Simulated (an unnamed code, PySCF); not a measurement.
# What PBE cost for C3H5AlF2

C3H5AlF2 (SMILES C=C[CH2][Al]([F])[F]) has 11 atoms, and is taken here as neutral and with spin multiplicity 1.

Neighbour distances: Al–F 1.66 Å, Al–C 1.94 Å, C–C 1.34 to 1.50 Å, C–H 1.09 to 1.11 Å. NMR calculations, run with PySCF 2.14.0 (with in-house routines). Settings: pcSseg-2 (293 functions); density fitting. Each run used 1 thread of an Intel Xeon 6975P-C (Granite Rapids).

| Method | Mean C shielding (ppm) | Mean H shielding (ppm) | HOMO–LUMO gap (eV) | Wall time |
| --- | --- | --- | --- | --- |
| KT3 | 91.9 | 27.25 | 5.26 | 38 s |
| PBE | 82.7 | 26.93 | 5.27 | 39 s |
| B3LYP | 82.6 | 27.26 | 6.72 | 29 s |
| LC-ωPBE | 89.1 | 27.20 | 12.00 | 47 s |
| PBE0 | 87.5 | 27.08 | 7.27 | 30 s |

On like hardware and at like settings, PBE0 took about 0.76 times as long as PBE. A ratio under one can come from fewer iterations or a quieter host.

Another geometry was used too. Neighbour distances: Al–F 1.66 Å, Al–C 1.94 Å, C–C 1.34 to 1.51 Å, C–H 1.09 to 1.10 Å. Single points, computed with the unnamed code. Each run used 2 threads of an Arm Neoverse V2.

| Method | Basis | Energy (hartree) | Correlation energy (hartree) | Notes |
| --- | --- | --- | --- | --- |
| MP2 | def2-TZVPP (267 functions) | −558.66897 | −1.07292 | 10 frozen orbitals |
| CCSD(T) | def2-SVP (113 functions) | −558.02576 | −0.90209 | 10 frozen orbitals |

Another geometry was used too. Neighbour distances: Al–F 1.65 Å, Al–C 1.99 Å, C–C 1.32 to 1.50 Å, C–H 1.08 to 1.10 Å. Single point, run with the unnamed code. Settings: def2-SVP (113 functions); no search from other starts. r²SCAN-D4 result: energy −559.06751 hartree.

The MP2/def2-TZVPP run was launched with `dft run input.yaml --threads 2 --pin off --max-ram 4350MiB --events-out events.jsonl --progress --plain --runs-dir runs`.

Each time is the wall time of a single run on a host shared with other jobs, which makes it rough. The unnamed code was a development build of December 2026. Results belong to these settings; their convergence is not shown here.
